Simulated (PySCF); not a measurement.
# The cost of calculations on C5H8GeN2

C5H8GeN2 (SMILES Cc1c[c]([GeH3])ncn1) has 16 atoms, and is taken here as neutral and with spin multiplicity 1. A run at the PBE0/def2-SVP level (170 basis functions) needed 19 s in PySCF, on 1 thread of an Arm Neoverse N1.

Neighbour distances include: Ge–C 1.95 Å, C–N 1.32 to 1.33 Å, C–C 1.38 to 1.49 Å, Ge–H 1.48 to 1.50 Å. Single point, computed with PySCF 2.14.0 (with in-house routines). Settings: def2-SVP (170 functions); density fitting; continuum solvent, water. PBE0 took 19 s on 1 thread of an Arm Neoverse N1. Result: energy −2380.74342 hartree, HOMO–LUMO gap 6.00 eV, dipole 3.29 D.

The geometry is the same as above. NMR calculation, run with PySCF 2.14.0 (with in-house routines). Settings: pcSseg-1 (200 functions); density fitting; continuum solvent, water. KT3 took 38 s on 1 thread of an Arm Neoverse N1. Result: mean C shielding 60.3 ppm, mean H shielding 27.15 ppm, HOMO–LUMO gap 3.83 eV.

Each time is the wall time of a single run on a host shared with other jobs, which makes it rough. Results belong to these settings; their convergence is not shown here.
